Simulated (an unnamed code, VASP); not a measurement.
# B16P16H at 3 levels of theory: results, times and hardware

The system is a supercell of composition B16P16H. A run at the r²SCANh level (33 atoms, 1×1×1 k mesh) needed 3.1 min in VASP, on one NVIDIA H100 GPU and 1 MPI rank on an AMD EPYC 7R13 (Zen 3).

Cell: 33 atoms, edges of 7.878 Å, angles of 109.5°, 11.40 Å³ per atom. Single points with forces, stress and populations, computed with VASP 6.6.1. Settings: a 1×1×1 k mesh; spin-polarised; total moment held.
- PBE (plane waves to 420 eV with PAW (B, H, P)): 1.8 min with 1 MPI rank on an Intel Xeon Platinum 8481C (Sapphire Rapids); pressure 2.6 GPa, largest force 0.019 eV/Å, net moment 1.00 μB
- r²SCANh (plane waves to 460 eV with PAW (B, H, P); PRECFOCK = Fast): 3.1 min on one NVIDIA H100 GPU and 1 MPI rank on an AMD EPYC 7R13 (Zen 3); pressure 0.0 GPa, largest force 0.135 eV/Å, net moment 1.00 μB

No ratio is drawn from the two times, since the runs differ in hardware and settings. The time of r²SCANh includes a first step with PBE, which took 41 s. A busy host probably lengthened the run of r²SCANh.

Cell: 33 atoms, edges of 7.878 Å, angles of 109.5°, 11.40 Å³ per atom. Its atoms' positions may differ from those above. Single points with forces, run with the unnamed code. Settings: spin-polarised; total moment held. Each run used one NVIDIA H100 GPU and 2 threads of an AMD EPYC 7R13 (Zen 3).
- PBE (plane waves to 420 eV with PAW (an earlier set); 2×2×2 shifted mesh): gap 0.33 eV, largest force 0.099 eV/Å, net moment 1.00 μB
- r²SCAN (plane waves to 500 eV with PAW (an earlier set); 1×1×1 shifted mesh): gap 0.99 eV, largest force 0.072 eV/Å, net moment 1.00 μB

Each step of the r²SCANh run was launched with `mpirun -np 1 vasp_gam > vasp.out`.

Each time is the wall time of a single run on a shared host, where other jobs can slow it. Other jobs may have used the GPU too. The unnamed code was a development build of December 2026. Gaps lie between the cell's highest filled and lowest empty level on the k mesh. The 1×1×1 mesh is coarse, and a denser one would cost more. The results hold for the settings shown, and need not be converged.
